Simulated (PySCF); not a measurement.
# How long does PBE0 take for C5H7N2?

C5H7N2 (SMILES C=C1C=C(C)[N-]N1) has 14 atoms, and is taken here with a charge of −1 and with spin multiplicity 1. An NMR calculation at the PBE0/pcSseg-1 level (154 basis functions) took 12 s in PySCF, on 1 thread of an Arm Neoverse V1. Every run below took under a minute.

Neighbour distances include: N–N 1.37 Å, C–N 1.33 to 1.38 Å, C–C 1.40 to 1.50 Å, N–H 1.01 Å. NMR calculation, run with PySCF 2.14.0 (with in-house routines). Settings: pcSseg-1 (154 functions); density fitting. PBE0 took 12 s on 1 thread of an Arm Neoverse V1. Result: mean C shielding 100.7 ppm, mean H shielding 28.84 ppm, HOMO–LUMO gap 4.33 eV.

The geometry is the same as above. Single point, run with PySCF 2.14.0 (with in-house routines). Settings: ma-def2-TZVP (287 functions); density fitting. ωB97X-D3(BJ) took 21 s on 1 thread of an Arm Neoverse V1. Result: energy −304.45930 hartree, HOMO–LUMO gap 4.81 eV.

Times are wall-clock times, each measured once on a shared host, where other jobs can slow it. Results belong to these settings; their convergence is not shown here.
